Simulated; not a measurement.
# RhGe at 2 levels of theory: results, times and hardware

The system is a crystal of composition RhGe. A relaxation of cell and atoms at the r²SCAN level (8 atoms, 6×6×4 k mesh) needed 2.3 min, on 2 threads of a virtual AMD Turin (Zen 5).

Starting cell: 8 atoms, space group C2/m, edges of 6.355, 6.355 and 5.084 Å, angles of 98.8°, 98.8° and 35.5°, 14.71 Å³ per atom. Relaxation of cell and atoms, run with an electronic-structure code. Settings: plane waves to 500 eV with PAW; a 6×6×4 k mesh; no spin polarisation. r²SCAN took 2.3 min on 2 threads of a virtual AMD Turin (Zen 5). Result: relaxed volume 15.69 Å³/atom, no gap.

Starting cell: 8 atoms, space group C2/m, edges of 6.418, 6.418 and 5.140 Å, angles of 98.8°, 98.8° and 35.6°, 15.19 Å³ per atom. Relaxation of cell and atoms, run with an electronic-structure code. Settings: plane waves to 420 eV with PAW; a 6×6×4 k mesh; no spin polarisation. PBE took 72 s on 2 threads of an Intel Xeon at 2.7 GHz. Result: relaxed volume 16.09 Å³/atom, no gap.

The r²SCAN run was launched with `dft run input.yaml --threads 2 --pin off --max-ram 5120MiB --backend cpu --events-out ev --progress --plain --runs-dir out`.

Times are wall-clock times, each measured once on a host shared with other jobs, which makes it rough. The program was a development build of December 2026, and later builds may differ in speed. Results belong to these settings; their convergence is not shown here.
